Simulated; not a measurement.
# ZnB31As32 at 2 levels of theory: results, times and hardware

The system is a supercell of composition ZnB31As32 with a charge of +1 per cell. A run at the HSE06 level (64 atoms, 1×1×1 shifted k mesh) needed 54 s, on one NVIDIA GB300 GPU and 8 threads of an Arm Neoverse V2.

Cell: 64 atoms, edges of 9.536 Å, angles of 90°, 13.55 Å³ per atom. Single point with forces, populations and analysis of states, run with an electronic-structure code. Settings: plane waves to 420 eV with PAW; a 1×1×1 shifted k mesh; spin-polarised; symmetry off. HSE06 took 54 s on one NVIDIA GB300 GPU and 8 threads of an Arm Neoverse V2. Result: largest force 0.315 eV/Å.

At one k point in this cell, the results of HSE06 may be off.

Starting cell: 64 atoms, edges of 9.536 Å, angles of 90°, 13.55 Å³ per atom. Its atoms' positions may differ from those above. Relaxation of the atoms, computed with an electronic-structure code. Further output: populations. Settings: plane waves to 420 eV with PAW; a 1×1×1 shifted k mesh; spin-polarised; symmetry off. PBEsol took 9.0 s on one NVIDIA GB300 GPU and 8 threads of an Arm Neoverse V2. Result: gap 0.12 eV, net moment 1.99 μB.

The HSE06 run was launched with `dft run in.yaml --threads 8 --pin off --max-ram 118750MiB --runs-dir r --events-out ev --progress --plain --backend cuda --devices 0,`.

Times are wall-clock times, each measured once on a shared host, where other jobs can slow it. Other jobs may have used the GPU too. The times of the program are those of a development build of December 2026. With spin, its times can include a search for a lower state. Gaps lie between the cell's highest filled and lowest empty level on the k mesh. The results hold for the settings shown, and need not be converged.
